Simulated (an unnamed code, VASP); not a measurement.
# AlSi30 at 3 levels of theory: results, times and hardware

The system is a supercell of composition AlSi30 with a charge of +1 per cell. A run at the HSE06 level (31 atoms, 1×1×1 shifted k mesh) finished in 4.3 min in VASP, with 1 MPI rank on an Intel Xeon (Emerald Rapids). Every run below took under ten minutes.

Cell: 31 atoms, edges of 9.474 Å, angles of 109.5°, 21.12 Å³ per atom. Single points with forces and stress, run with VASP 6.6.1. Settings: a 1×1×1 shifted k mesh; no spin polarisation.
- PBE (plane waves to 400 eV with PAW (Al, Si); also fields on a grid): 2.1 min with 1 MPI rank on an Intel Xeon Platinum 8481C (Sapphire Rapids); largest force 0.015 eV/Å
- r²SCAN (plane waves to 440 eV with PAW (Al, Si); symmetry off): 5.4 min with 1 MPI rank on an Intel Xeon (Emerald Rapids); largest force 0.142 eV/Å
- HSE06 (plane waves to 400 eV with PAW (Al, Si); PRECFOCK = Fast; symmetry off): 4.3 min with 1 MPI rank on an Intel Xeon (Emerald Rapids); largest force 0.164 eV/Å

No ratio to PBE is drawn for r²SCAN or HSE06, since the runs differ in hardware and settings. The times of r²SCAN and HSE06 include a first step with PBE, which took 1.7 min and 78 s.

The cell is the same as above. Single points with forces, computed with the unnamed code. Settings: a 1×1×1 shifted k mesh; no spin polarisation. Each one ran with one NVIDIA H100 GPU and 2 threads of an AMD EPYC 7R13 (Zen 3).
- PBE (plane waves to 550 eV with PAW): gap 1.00 eV, largest force 0.014 eV/Å
- r²SCAN (plane waves to 500 eV with PAW): gap 1.11 eV, largest force 0.129 eV/Å

Each step of the HSE06 run was launched with `mpirun -np 1 vasp_std > vasp.out`.

Each time is the wall time of a single run on a host shared with other jobs, which makes it rough. Gaps lie between the cell's highest filled and lowest empty level on the k mesh. The 1×1×1 mesh is coarse, and a denser one would cost more. Results belong to these settings; their convergence is not shown here.
